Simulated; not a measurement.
# How long does CCSD(T) take for C6H9PSi?

C6H9PSi (SMILES P[SiH2]c1ccccc1) has 17 atoms, and is taken here as neutral and with spin multiplicity 1. A run at the CCSD(T)/def2-SVP level (165 basis functions) needed 38 s, on 4 threads of an Arm Neoverse V2. Every run below took under a minute.

Neighbour distances include: Si–P 2.28 Å, Si–C 1.88 Å, C–C 1.40 to 1.41 Å, P–H 1.43 Å. Single points, computed with an electronic-structure code. Each one ran with 4 threads of an Arm Neoverse V2.

| Method | Basis | Energy (hartree) | Correlation energy (hartree) | HOMO–LUMO gap (eV) | Dipole (D) | Wall time | Notes |
| --- | --- | --- | --- | --- | --- | --- | --- |
| PBE0 | def2-SVPD (240 functions) | −864.02067 | – | 6.14 | 1.68 | 7.8 s | also forces |
| MP2 | def2-TZVPP (396 functions) | −863.45655 | −1.22705 | – | – | 13 s | 16 frozen orbitals |
| CCSD(T) | def2-SVP (165 functions) | −862.87843 | −1.11851 | – | – | 38 s | 16 frozen orbitals |

No ratio to PBE0/def2-SVPD is drawn for MP2/def2-TZVPP or CCSD(T)/def2-SVP, since the runs differ in settings.

Another geometry was used too. Neighbour distances include: Si–P 2.24 Å, Si–C 1.89 Å, C–C 1.38 to 1.39 Å, P–H 1.38 Å. Single point, run with an electronic-structure code. Settings: def2-SVP (165 functions); no search from other starts. r²SCAN-D4 took 2.2 s on 4 threads of an Arm Neoverse V2. Result: energy −864.34428 hartree.

The CCSD(T)/def2-SVP run was launched with `dft run input.yaml --threads 4 --pin off --max-ram 7830MiB --events-out events.jsonl --progress --plain --runs-dir runs`.

Each time is the wall time of a single run on a host shared with other jobs, which makes it rough. The times of the program are those of a development build of December 2026. Unless noted, its times include a search for a lower state from other starts. Results belong to these settings; their convergence is not shown here.
